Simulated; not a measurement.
# PtTe2: results and run times by method

The system is a periodic cell of composition PtTe2. A run at the r²SCAN level (3 atoms, 10×10×6 k mesh) finished in 20 s, on 1 thread of an Intel Xeon 6975P-C (Granite Rapids), building on an earlier run.

Cell: 3 atoms, edges of 4.032, 4.032 and 6.656 Å, angles of 89.8°, 89.8° and 60°, 31.23 Å³ per atom. Single points with analysis of states, computed with an electronic-structure code. Settings: a 10×10×6 k mesh; no spin polarisation; started from an earlier run. Each one ran with 1 thread of an Intel Xeon 6975P-C (Granite Rapids).
- PBE (plane waves to 420 eV with PAW): 10 s; gap 0.15 eV
- r²SCAN (plane waves to 500 eV with PAW): 20 s; gap 0.26 eV

No cost ratio is given, since the runs differ in settings.

The r²SCAN run was launched with `dft run input.yaml --threads 1 --pin off --max-ram 2560MiB --backend cpu --events-out ev --progress --plain --runs-dir out`.

Times are wall-clock times, each measured once on a shared host, where other jobs can slow it. The program was a development build of December 2026, and later builds may differ in speed. Gaps are read on the k mesh, which can miss the band edges. The results hold for the settings shown, and need not be converged.
